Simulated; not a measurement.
# K2SnO3: results and run times by method

The system is a periodic cell of composition K2SnO3. A run at the HSE06 level (24 atoms, 4×2×2 k mesh) took 5.7 min, on 6 threads of an Intel Xeon 6975P-C (Granite Rapids).

Cell: 24 atoms, space group Pnma, edges of 5.755, 10.336 and 7.039 Å, angles of 90°, 17.45 Å³ per atom. Single points with forces, stress, DOS, Bader charges, populations and fields on a grid, run with an electronic-structure code. Settings: no spin polarisation. Hardware for each run: 6 threads of an Intel Xeon 6975P-C (Granite Rapids).

| Method | Basis | k mesh | Gap (eV) | Pressure (GPa) | Largest force (eV/Å) | Wall time | Notes |
| --- | --- | --- | --- | --- | --- | --- | --- |
| r²SCAN | PAW (an earlier set), 500 eV | 6×4×4 | 2.92 | 0.0 | 0.002 | 91 s | also bands on a path |
| HSE06 | PAW (an earlier set), 420 eV | 4×2×2 | 3.94 | −0.1 | 0.234 | 5.7 min | also bands on a path |
| PBE0 | PAW (an earlier set), 420 eV | 4×2×2 | 4.67 | −0.2 | 0.236 | 2.6 min |  |

No ratio to r²SCAN is drawn for HSE06 or PBE0, since the runs differ in settings.

Starting cell: 24 atoms, space group Pnma, edges of 5.740, 10.340 and 7.140 Å, angles of 90°, 17.66 Å³ per atom. Relaxation of cell and atoms, run with an electronic-structure code. Settings: plane waves to 500 eV with PAW (an earlier set); a 4×4×4 k mesh; no spin polarisation. r²SCAN took 2.9 min on 6 threads of an Intel Xeon 6975P-C (Granite Rapids). Result: relaxed volume 17.45 Å³/atom, gap 2.92 eV.

The HSE06 run was launched with `dft run input.yaml --threads 6 --pin off --max-ram 14336MiB --backend cpu --events-out ev --progress --plain --runs-dir out`.

Times are wall-clock times, each measured once on a shared host, where other jobs can slow it. The times of the program are those of a development build of December 2026. Gaps are read on the k mesh, which can miss the band edges. Results belong to these settings; their convergence is not shown here.
